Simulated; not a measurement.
# How long does HSE06 take for Sn3GeSe4?

The system is a crystal of composition Sn3GeSe4. A run at the HSE06 level (8 atoms, 4×4×4 k mesh) took 11 min, on 4 threads of an Arm Neoverse N1.

Cell: 8 atoms, space group I4/mmm, edges of 7.258 Å, angles of 131.8°, 131.8° and 70.6°, 26.04 Å³ per atom. Single points with forces, stress and bands on a path, run with an electronic-structure code. Settings: no spin polarisation. Hardware for each run: 4 threads of an Arm Neoverse N1.
- PBE (plane waves to 420 eV with PAW; 6×6×6 mesh): 29 s; no gap, pressure 1.1 GPa, largest force 0.014 eV/Å
- r²SCAN (plane waves to 500 eV with PAW; 6×6×6 mesh): 37 s; no gap, pressure 0.0 GPa, largest force 0.001 eV/Å
- HSE06 (plane waves to 420 eV with PAW; 4×4×4 mesh): 11 min; no gap, pressure −0.3 GPa, largest force 0.015 eV/Å

No ratio to PBE is drawn for r²SCAN or HSE06, since the runs differ in settings.

Starting cell: 8 atoms, space group I4/mmm, edges of 7.307 Å, angles of 131.8°, 131.8° and 70.6°, 26.58 Å³ per atom. Relaxation of cell and atoms, computed with an electronic-structure code. Settings: plane waves to 500 eV with PAW; a 6×6×6 k mesh; no spin polarisation. r²SCAN took 95 s on 4 threads of an Arm Neoverse N1. Result: relaxed volume 26.04 Å³/atom, gap 0.12 eV.

The HSE06 run was launched with `dft run input.yaml --threads 4 --pin off --max-ram 5529MiB --backend cpu --events-out ev --progress --plain --runs-dir out`.

Times are wall-clock times, each measured once on a shared host, where other jobs can slow it. The program was a development build of December 2026, and later builds may differ in speed. Gaps are read on the k mesh, which can miss the band edges. Results belong to these settings; their convergence is not shown here.
